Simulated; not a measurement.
# C2H4BF2: results and run times by method

C2H4BF2 (SMILES FBC[CH+]F) has 9 atoms, and is taken here with a charge of +1 and with spin multiplicity 1. A run at the r²SCAN-D4/def2-SVP level (90 basis functions) needed 6.3 s, on 1 thread of an AMD EPYC (Zen 3). Every run below took under ten seconds.

Neighbour distances include: C–F 1.28 Å, B–F 1.27 Å, C–C 1.39 Å, B–C 1.69 Å. Single points, computed with an electronic-structure code. Each one ran with 1 thread of an AMD EPYC (Zen 3).

| Method | Basis | Energy (hartree) | Wall time | Notes |
| --- | --- | --- | --- | --- |
| r²SCAN-D4 | def2-SVP (90 functions) | −302.48184 | 6.3 s | no search from other starts |
| HF | STO-3G (29 functions) | −297.38250 | 0.73 s |  |

No ratio is drawn from the two times, since the runs differ in settings. A busy host probably lengthened the run of r²SCAN-D4/def2-SVP.

The r²SCAN-D4/def2-SVP run was launched with `dft run input.yaml --threads 1 --pin off --max-ram 2610MiB --events-out events.jsonl --progress --plain --runs-dir runs`.

Each time is the wall time of a single run on a host shared with other jobs, which makes it rough. The times of the program are those of a development build of December 2026. Unless noted, its times include a search for a lower state from other starts. Results belong to these settings; their convergence is not shown here.
